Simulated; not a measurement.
# C4H10CaO: results and run times by method

C4H10CaO has 16 atoms, and is taken here as neutral and with spin multiplicity 1. A run at the r²SCAN-D4/def2-SVP level (144 basis functions) needed 14 s, on 2 threads of an AMD EPYC (Zen 3). Every run below took under a minute.

Neighbour distances include: Ca–O 1.87 Å, Ca–C 2.89 to 2.95 Å, C–O 1.36 Å, C–C 1.53 to 1.55 Å. Single points, computed with an electronic-structure code. Hardware for each run: 2 threads of an AMD EPYC (Zen 3).

| Method | Basis | Energy (hartree) | Wall time | Notes |
| --- | --- | --- | --- | --- |
| r²SCAN-D4 | def2-SVP (144 functions) | −910.80411 | 14 s | no search from other starts |
| HF | STO-3G (48 functions) | −899.10652 | 2.5 s |  |

No ratio is drawn from the two times, since the runs differ in settings. A busy host probably lengthened the run of HF/STO-3G.

The r²SCAN-D4/def2-SVP run was launched with `dft run input.yaml --threads 2 --pin off --max-ram 4350MiB --events-out events.jsonl --progress --plain --runs-dir runs`.

Each time is the wall time of a single run on a host shared with other jobs, which makes it rough. The program was a development build of December 2026, and later builds may differ in speed. Unless noted, its times include a search for a lower state from other starts. The results hold for the settings shown, and need not be converged.
